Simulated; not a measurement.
# How long does PBE0 take for CH5CdN?

CH5CdN has 8 atoms, and is taken here as neutral and with spin multiplicity 3, which need not be its ground state. A run at the PBE0-D4/def2-TZVP level (132 basis functions) needed 4.3 s, on 4 threads of an Intel Xeon at 2.5 GHz. Every run below took under ten seconds.

Neighbour distances: Cd–N 2.04 Å, Cd–C 2.11 Å, N–H 1.02 Å, C–H 1.10 Å. Single points, computed with an electronic-structure code. Settings: def2-TZVP (132 functions); unrestricted; no search from other starts; core potential. Hardware for each run: 4 threads of an Intel Xeon at 2.5 GHz.

| Method | Energy (hartree) | Wall time | Notes |
| --- | --- | --- | --- |
| PBE-D4 | −263.38366 | 2.9 s | started from an earlier run |
| r²SCAN-D4 | −263.50334 | 5.5 s | started from an earlier run |
| PBE0-D4 | −263.37771 | 4.3 s |  |

No ratio to PBE-D4 is drawn for r²SCAN-D4 or PBE0-D4, because of different settings or a start from an earlier run.

The PBE0-D4 run was launched with `dft run in.yaml --threads 4 --pin off --events-out ev --progress --plain --max-ram 3916MiB`.

Each time is the wall time of a single run on a host shared with other jobs, which makes it rough. The program was a development build of December 2026, and later builds may differ in speed. The results hold for the settings shown, and need not be converged.
